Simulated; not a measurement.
# C5H7NO2 at 4 levels of theory: results, times and hardware

C5H7NO2 (SMILES C=CC(O)=CC(N)=O) has 15 atoms, and is taken here as neutral and with spin multiplicity 1. A run at the CCSD(T)/def2-SVP level (147 basis functions) finished in 2.4 min, on 2 threads of an Intel Xeon at 2.5 GHz (Skylake/Cascade Lake).

Neighbour distances include: C–O 1.25 to 1.32 Å, C–N 1.36 Å, C–C 1.34 to 1.47 Å, O–H 1.01 Å. Single points, run with an electronic-structure code. Each run used 2 threads of an Intel Xeon at 2.5 GHz (Skylake/Cascade Lake).

| Method | Basis | Energy (hartree) | Correlation energy (hartree) | HOMO–LUMO gap (eV) | Dipole (D) | Wall time | Notes |
| --- | --- | --- | --- | --- | --- | --- | --- |
| PBE0 | def2-SVPD (222 functions) | −399.23271 | – | 5.11 | 3.86 | 24 s | also forces |
| MP2 | def2-TZVPP (346 functions) | −399.21799 | −1.46952 | – | – | 57 s | 8 frozen orbitals |
| CCSD(T) | def2-SVP (147 functions) | −398.56769 | −1.27959 | – | – | 2.4 min | 8 frozen orbitals |

No ratio to PBE0/def2-SVPD is drawn for MP2/def2-TZVPP or CCSD(T)/def2-SVP, since the runs differ in settings.

Another geometry was used too. Neighbour distances include: C–O 1.22 to 1.36 Å, C–N 1.35 Å, C–C 1.33 to 1.48 Å, O–H 0.97 Å. Single point, run with an electronic-structure code. Settings: def2-SVP (147 functions); no search from other starts. r²SCAN-D4 took 6.0 s on 2 threads of an Intel Xeon at 2.5 GHz (Skylake/Cascade Lake). Result: energy −399.41382 hartree, HOMO–LUMO gap 3.19 eV.

The CCSD(T)/def2-SVP run was launched with `dft run input.yaml --threads 2 --pin off --max-ram 5220MiB --events-out events.jsonl --progress --plain --runs-dir runs`.

Each time is the wall time of a single run on a host shared with other jobs, which makes it rough. The program was a development build of December 2026, and later builds may differ in speed. Unless noted, its times include a search for a lower state from other starts. The results hold for the settings shown, and need not be converged.
